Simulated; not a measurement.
The cost of calculations on AlSiNH4S

AlSiNH4S (SMILES [NH2][Al]1[SiH2][S]1) has 8 atoms, and is taken here as neutral and with spin multiplicity 1. A run at the CCSD(T)/def2-TZVPP level (213 basis functions) needed 58 s, on 2 threads of an Arm Neoverse V2. Every run below took under a minute.

Neighbour distances include: Si–S 2.21 Å, Al–S 2.17 Å, Al–Si 2.31 Å, Al–N 1.75 Å. Single points, computed with an electronic-structure code. Each run used 2 threads of an Arm Neoverse V2.

Method     Basis                       Energy (hartree)  Correlation energy (hartree)  HOMO–LUMO gap (eV)  Dipole (D)  Wall time  Notes
BLYP-D4    def2-TZVPP (213 functions)  −987.39485        –                             3.57                –           2.4 s
revPBE-D4  def2-TZVPP (213 functions)  −987.21895        –                             3.69                –           2.4 s
B97M-V     def2-TZVPP (213 functions)  −987.16470        –                             4.01                –           11 s
r²SCAN-D4  def2-TZVPP (213 functions)  −987.29731        –                             4.18                3.20        6.5 s      also forces
BHLYP-D4   def2-TZVPP (213 functions)  −987.37882        –                             7.08                –           3.6 s
HSE06-D4   def2-TZVPP (213 functions)  −986.94907        –                             4.66                –           3.7 s
PBE0-D4    def2-TZVPP (213 functions)  −986.97220        –                             5.42                –           3.6 s
B2PLYP     def2-TZVPP (213 functions)  −986.99507        –                             –                   –           6.0 s      16 frozen orbitals
MP2        def2-QZVPP (387 functions)  −985.94404        −0.62335                      –                   –           18 s       16 frozen orbitals
RPA@PBE    def2-TZVPP (213 functions)  −986.22797        −0.98919                      –                   –           6.5 s      16 frozen orbitals
CCSD(T)    def2-TZVPP (213 functions)  −985.93844        −0.64712                      –                   –           58 s       16 frozen orbitals

On like hardware and at like settings, B2PLYP/def2-TZVPP took about 2.5 times as long as BLYP-D4/def2-TZVPP, RPA@PBE/def2-TZVPP about 2.7 times and CCSD(T)/def2-TZVPP about 24 times. No ratio to BLYP-D4/def2-TZVPP is drawn for r²SCAN-D4/def2-TZVPP or MP2/def2-QZVPP, since the runs differ in settings.

The CCSD(T)/def2-TZVPP run was launched with:
    dft run in.yaml --threads 2 --pin off --events-out ev --progress --plain --max-ram 4352MiB

Each time is the wall time of a single run on a host shared with other jobs, which makes it rough. The times of the program are those of a development build of December 2026. Unless noted, its times include a search for a lower state from other starts. Results belong to these settings; their convergence is not shown here.
